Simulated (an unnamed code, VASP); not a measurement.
# Timings for ZrW17Se35: PBE, r²SCANh and more

The system is a supercell of composition ZrW17Se35 with a charge of +2 per cell. A run at the r²SCANh level (53 atoms, 1×1×1 k mesh) finished in 25 min in VASP, on one NVIDIA H100 GPU and 4 MPI ranks on an AMD EPYC 7R13 (Zen 3).

Cell: 53 atoms, edges of 9.750, 9.750 and 12.826 Å, angles of 90°, 90° and 120°, 19.92 Å³ per atom. Single points with forces and stress, run with VASP 6.6.1. Settings: a 1×1×1 k mesh; no spin polarisation.

| Method | Basis | Largest force (eV/Å) | Wall time | Hardware | Notes |
| --- | --- | --- | --- | --- | --- |
| PBE | PAW (Se, W_sv, Zr_sv), 400 eV | 0.055 | 6.6 min | 1 MPI rank, Intel Xeon |  |
| r²SCANh | PAW (Se, W_sv, Zr_sv), 440 eV | 0.536 | 25 min | 1 × NVIDIA H100 + 4 MPI ranks, AMD EPYC 7R13 (Zen 3) | PRECFOCK = Fast |

No ratio is drawn from the two times, since the runs differ in hardware and settings. The time of r²SCANh includes a first step with PBE, which took 5.3 min. A busy host probably lengthened the run of r²SCANh.

Cell: 53 atoms, edges of 9.750, 9.750 and 12.826 Å, angles of 90°, 90° and 120°, 19.92 Å³ per atom. Its atoms' positions may differ from those above. Single points with forces, computed with the unnamed code. Settings: no spin polarisation. Each run used one NVIDIA H100 GPU and 2 threads of an AMD EPYC 7R13 (Zen 3).

| Method | Basis | k mesh | Gap (eV) | Largest force (eV/Å) |
| --- | --- | --- | --- | --- |
| PBE | PAW (an earlier set), 420 eV | 2×2×2 shifted | 0.06 | 0.405 |
| r²SCAN | PAW (an earlier set), 500 eV | 1×1×1 shifted | 0.30 | 0.427 |

Each step of the r²SCANh run was launched with `mpirun -np 4 vasp_gam > vasp.out`.

Each time is the wall time of a single run on a host shared with other jobs, which makes it rough. Other jobs may have used the GPU too. Gaps lie between the cell's highest filled and lowest empty level on the k mesh. The 1×1×1 mesh is coarse, and a denser one would cost more. The results hold for the settings shown, and need not be converged.
